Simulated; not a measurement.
# CH3OSSi at 2 levels of theory: results, times and hardware

CH3OSSi (SMILES O=C=[S+][SiH3]) has 7 atoms, and is taken here with a charge of +1 and with spin multiplicity 1. A run at the r²SCAN-D4/def2-SVP level (79 basis functions) took 1.1 s, on 1 thread of an Intel Xeon Platinum 8488C (Sapphire Rapids). Every run below took under ten seconds.

Neighbour distances: Si–S 2.47 Å, C–S 1.57 Å, C–O 1.14 Å, Si–H 1.46 Å. Single points, computed with an electronic-structure code. Hardware for each run: 1 thread of an Intel Xeon Platinum 8488C (Sapphire Rapids).
- r²SCAN-D4 (def2-SVP, 79 functions; no search from other starts): 1.1 s; energy −802.10323 hartree
- HF (STO-3G, 31 functions): 0.14 s; energy −791.57147 hartree

No cost ratio is given, since the runs differ in settings.

The r²SCAN-D4/def2-SVP run was launched with `dft run input.yaml --threads 1 --pin off --max-ram 2610MiB --events-out events.jsonl --progress --plain --runs-dir runs`.

Times are wall-clock times, each measured once on a shared host, where other jobs can slow it. The program was a development build of December 2026, and later builds may differ in speed. Unless noted, its times include a search for a lower state from other starts. The results hold for the settings shown, and need not be converged.
